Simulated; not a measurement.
# What PBEsol and HSE06 cost for InGa7As8

The system is a periodic cell of composition InGa7As8. A run at the HSE06 level (64 atoms, 1×1×1 shifted k mesh) finished in 42 s, on one NVIDIA GB200 GPU and 8 threads of an Arm Neoverse V2. Every run below took under a minute.

Cell: 64 atoms, space group P1, edges of 11.425 Å, angles of 90°, 23.30 Å³ per atom. Single point with forces, populations and analysis of states, run with an electronic-structure code. Settings: plane waves to 420 eV with PAW; a 1×1×1 shifted k mesh; no spin polarisation; symmetry off. HSE06 took 42 s on one NVIDIA GB200 GPU and 8 threads of an Arm Neoverse V2. Result: largest force 0.052 eV/Å.

At one k point in this cell, the results of HSE06 may be off.

Starting cell: 64 atoms, space group P1, edges of 11.423 Å, angles of 90°, 23.29 Å³ per atom. Relaxation of the atoms and part of the cell, run with an electronic-structure code. Further output: populations. Settings: plane waves to 420 eV with PAW; a 1×1×1 shifted k mesh; no spin polarisation; symmetry off. PBEsol took 5.7 s on one NVIDIA GB200 GPU and 8 threads of an Arm Neoverse V2. Result: relaxed volume 23.30 Å³/atom, gap 1.18 eV.

The HSE06 run was launched with `dft run in.yaml --threads 8 --pin off --max-ram 118750MiB --runs-dir r --events-out ev --progress --plain --backend cuda --devices 0, --max-vram 170GiB`.

Each time is the wall time of a single run on a host shared with other jobs, which makes it rough. Other jobs may have used the GPU too. The times of the program are those of a development build of December 2026. Gaps are read on the k mesh, which can miss the band edges. Results belong to these settings; their convergence is not shown here.
